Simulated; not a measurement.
# Ag2CO3 at 4 levels of theory: results, times and hardware

The system is a crystal of composition Ag2CO3. A run at the HSE06 level (12 atoms, 6×2×4 k mesh) took 33 s, on 8 threads of an Intel Xeon 6975P-C (Granite Rapids). Every run below took under a minute.

Cell: 12 atoms, space group P2_1/m, edges of 3.141, 9.587 and 4.945 Å, angles of 90°, 95.6° and 90°, 12.35 Å³ per atom. Single points with forces and stress, run with an electronic-structure code. Settings: no spin polarisation. Hardware for each run: 8 threads of an Intel Xeon 6975P-C (Granite Rapids).

| Method | Basis | k mesh | Gap (eV) | Pressure (GPa) | Largest force (eV/Å) | Wall time |
| --- | --- | --- | --- | --- | --- | --- |
| PBEsol | PAW (an earlier set), 420 eV | 18×6×12 | 0.46 | 0.0 | 0.002 | 19 s |
| r²SCAN | PAW (an earlier set), 500 eV | 12×4×8 | 0.83 | 1.3 | 0.527 | 12 s |
| HSE06 | PAW (an earlier set), 420 eV | 6×2×4 | 1.89 | 2.0 | 1.005 | 33 s |

No ratio to PBEsol is drawn for r²SCAN or HSE06, since the runs differ in settings.

Starting cell: 12 atoms, space group P2_1/m, edges of 3.255, 9.553 and 4.852 Å, angles of 90°, 92° and 90°, 12.57 Å³ per atom. Relaxations of cell and atoms, computed with an electronic-structure code. Settings: a 6×2×4 k mesh; no spin polarisation. Each one ran with 4 threads of an AMD EPYC 9R45 (Zen 5).

| Method | Basis | Relaxed volume (Å³/atom) | Gap (eV) | Wall time |
| --- | --- | --- | --- | --- |
| PBE | PAW (an earlier set), 420 eV | 13.72 | 0.49 | 39 s |
| r²SCAN | PAW (an earlier set), 500 eV | 12.51 | 0.81 | 50 s |

No cost ratio is given, since the runs differ in settings.

The HSE06 run was launched with `dft run input.yaml --threads 8 --pin off --max-ram 22528MiB --backend cpu --events-out ev --progress --plain --runs-dir out`.

Each time is the wall time of a single run on a shared host, where other jobs can slow it. The program was a development build of December 2026, and later builds may differ in speed. Gaps are read on the k mesh, which can miss the band edges. Results belong to these settings; their convergence is not shown here.
